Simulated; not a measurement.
# C4H8Li at 2 levels of theory: results, times and hardware

C4H8Li (SMILES CC1[CH2][Li][CH2]1) has 13 atoms, and is taken here as neutral and with spin multiplicity 2. A run at the r²SCAN-D4/def2-SVP level (105 basis functions) took 4.8 s, on 2 threads of an Arm Neoverse V1.

Neighbour distances: C–C 1.52 to 1.53 Å, Li–C 2.05 Å, C–H 1.08 to 1.10 Å. Single points, computed with an electronic-structure code. Settings: unrestricted. Each run used 2 threads of an Arm Neoverse V1.

| Method | Basis | Energy (hartree) | Wall time | Notes |
| --- | --- | --- | --- | --- |
| r²SCAN-D4 | def2-SVP (105 functions) | −164.43568 | 4.8 s | no search from other starts |
| HF | STO-3G (33 functions) | −161.51635 | 0.34 s |  |

No cost ratio is given, since the runs differ in settings. ⟨S²⟩ of the unrestricted determinant reaches 1.00, against 0.75 for a pure spin state.

The r²SCAN-D4/def2-SVP run was launched with `dft run input.yaml --threads 2 --pin off --max-ram 4350MiB --events-out events.jsonl --progress --plain --runs-dir runs`.

Each time is the wall time of a single run on a shared host, where other jobs can slow it. The program was a development build of December 2026, and later builds may differ in speed. Unless noted, its times include a search for a lower state from other starts. The results hold for the settings shown, and need not be converged.
